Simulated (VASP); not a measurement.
# Ta2C at 2 levels of theory: results, times and hardware

The system is a crystal of composition Ta2C. A relaxation of cell and atoms at the r²SCAN level (3 atoms, 18×18×10 k mesh) needed 32 min in VASP, with 1 MPI rank on an Intel Xeon.

Starting cell: 3 atoms, space group P-3m1, edges of 3.115, 3.115 and 4.939 Å, angles of 90°, 90° and 120°, 13.83 Å³ per atom. Relaxations of cell and atoms, run with VASP 6.6.1. Settings: no spin polarisation.

| Method | Basis | k mesh | Relaxed volume (Å³/atom) | Gap (eV) | Wall time | Hardware |
| --- | --- | --- | --- | --- | --- | --- |
| PBE-D3(BJ) | PAW (C, Ta_pv), 600 eV | 6×6×4 | 13.62 | none | 63 s | 1 MPI rank, Intel Xeon 6975P-C (Granite Rapids) |
| r²SCAN | PAW (C, Ta_pv), 660 eV | 18×18×10 | 13.83 | none | 32 min | 1 MPI rank, Intel Xeon |

No ratio is drawn from the two times, since the runs differ in hardware and settings. The time of r²SCAN includes a first relaxation with PBE, which took 8.1 min.

Each step of the r²SCAN run was launched with `mpirun -np 1 vasp_std > vasp.out`.

Times are wall-clock times, each measured once on a shared host, where other jobs can slow it. Results belong to these settings; their convergence is not shown here.
